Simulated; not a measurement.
# What PBE and CCSD(T) cost for BBrClF

BBrClF has 4 atoms, and is taken here with a charge of +1 and with spin multiplicity 2. A run at the CCSD(T)/aug-cc-pVDZ level (109 basis functions) finished in 5.8 min, on 1 thread of an Arm Neoverse V2. Every run below took under ten minutes.

Neighbour distances: B–Br 1.90 Å, B–Cl 1.74 Å, B–F 1.31 Å. Single points, computed with an electronic-structure code. Settings: unrestricted. Each one ran with 1 thread of an Arm Neoverse V2.

| Method | Basis | Energy (hartree) | Correlation energy (hartree) | Wall time | Notes |
| --- | --- | --- | --- | --- | --- |
| BLYP | aug-cc-pVDZ (109 functions) | −3158.78264 | – | 37 s |  |
| PBE | aug-cc-pVDZ (109 functions) | −3158.06853 | – | 41 s |  |
| r²SCAN | aug-cc-pVDZ (109 functions) | −3158.66578 | – | 81 s |  |
| HF | aug-cc-pVDZ (109 functions) | −3155.77421 | – | 24 s |  |
| B3LYP | 6-31G* (84 functions) | −3158.49396 | – | 18 s |  |
| MP2 | aug-cc-pVDZ (109 functions) | −3156.31288 | −0.53867 | 23 s | 16 frozen orbitals |
| CCSD(T) | aug-cc-pVDZ (109 functions) | −3156.35885 | −0.58464 | 5.8 min | 16 frozen orbitals |

No ratio to PBE/aug-cc-pVDZ is drawn for the higher levels, because of different settings or searches for a lower state. MP2/aug-cc-pVDZ gives 92 % of the correlation energy of CCSD(T)/aug-cc-pVDZ.

The CCSD(T)/aug-cc-pVDZ run was launched with `dft run job.yaml --threads 1 --pin off --max-ram 2610MiB --events-out events.jsonl --progress --plain --runs-dir runs`.

Each time is the wall time of a single run on a shared host, where other jobs can slow it. The program was a development build of December 2026, and later builds may differ in speed. Unless noted, its times include a search for a lower state from other starts. The results hold for the settings shown, and need not be converged.
